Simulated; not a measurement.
# Timings for Ir2O2: PBE, RPA@PBE and more

Ir2O2 has 4 atoms, and is taken here with a charge of +1 and with spin multiplicity 2. A run at the RPA@PBE/def2-TZVP level (142 basis functions) finished in 11 s, on 4 threads of an Intel Xeon at 2.5 GHz, building on an earlier run.

Neighbour distances: Ir–Ir 2.32 Å, Ir–O 1.66 to 1.99 Å. Single points, run with an electronic-structure code. Settings: def2-TZVP (142 functions); unrestricted; no search from other starts; core potential. Hardware for each run: 4 threads of an Intel Xeon at 2.5 GHz.

| Method | Energy (hartree) | Correlation energy (hartree) | Wall time | Notes |
| --- | --- | --- | --- | --- |
| PBE-D4 | −358.81942 | – | 4.8 s | started from an earlier run |
| B97M-V | −358.75026 | – | 15 s | started from an earlier run |
| r²SCAN-D4 | −358.86918 | – | 20 s | started from an earlier run |
| HF | −356.30048 | – | 12 s | started from an earlier run |
| LC-ωPBE | −358.71104 | – | 17 s | started from an earlier run |
| PBE0 | −358.62908 | – | 13 s |  |
| ωB97X-V | −358.64780 | – | 50 s | started from an earlier run |
| B2PLYP | −358.37283 | – | 15 s | 2 frozen orbitals; started from an earlier run |
| MP2 | −357.58041 | −1.27993 | 14 s | 2 frozen orbitals; started from an earlier run |
| RPA@PBE | −358.07721 | −1.98301 | 11 s | 2 frozen orbitals; started from an earlier run |

No ratio to PBE-D4 is drawn for the higher levels, because of different settings or a start from an earlier run. ⟨S²⟩ of the unrestricted determinant reaches 2.71, against 0.75 for a pure spin state.

The RPA@PBE run was launched with `dft run in.yaml --threads 4 --pin off --events-out ev --progress --plain --max-ram 3916MiB`.

Each time is the wall time of a single run on a host shared with other jobs, which makes it rough. The times of the program are those of a development build of December 2026. Results belong to these settings; their convergence is not shown here.
